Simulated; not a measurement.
What PBE and CCSD(T) cost for Al4

Al4 has 4 atoms, and is taken here as neutral and with spin multiplicity 1. A run at the CCSD(T)/def2-TZVPP level (168 basis functions) finished in 28 s, on 4 threads of an Arm Neoverse V2, building on an earlier run. Every run below took under a minute.

Neighbour distances: Al–Al 2.47 to 2.69 Å. Single points, computed with an electronic-structure code. Settings: no search from other starts; started from an earlier run. Hardware for each run: 4 threads of an Arm Neoverse V2.

Method        Basis                       Energy (hartree)  Correlation energy (hartree)  HOMO–LUMO gap (eV)  Wall time  Notes
PBE-D4        def2-TZVP (148 functions)   −969.14402        –                             0.10                1.1 s
r²SCAN-D4     def2-TZVP (148 functions)   −969.54900        –                             0.21                3.0 s      also forces
HF            def2-TZVP (148 functions)   −967.55714        –                             5.44                1.9 s
CAM-B3LYP-D4  def2-TZVP (148 functions)   −969.63872        –                             3.32                2.1 s
PBE0-D4       def2-TZVP (148 functions)   −969.21162        –                             1.42                1.6 s
r²SCAN0-D4    def2-TZVP (148 functions)   −969.52095        –                             1.45                3.0 s
B2PLYP        def2-TZVP (148 functions)   −969.18675        –                             –                   2.8 s      20 frozen orbitals
MP2           def2-TZVP (148 functions)   −967.85647        −0.29932                      –                   3.3 s      20 frozen orbitals
RPA@PBE       def2-TZVP (148 functions)   −968.04639        −0.53459                      –                   3.6 s      20 frozen orbitals
CCSD(T)       def2-TZVPP (168 functions)  −967.90827        −0.35092                      –                   28 s       20 frozen orbitals

No ratio to PBE-D4/def2-TZVP is drawn for the higher levels, because of different settings or a start from an earlier run.

The CCSD(T)/def2-TZVPP run was launched with:
    dft run in.yaml --threads 4 --pin off --events-out ev --progress --plain --max-ram 3916MiB

Each time is the wall time of a single run on a host shared with other jobs, which makes it rough. The times of the program are those of a development build of December 2026. Results belong to these settings; their convergence is not shown here.
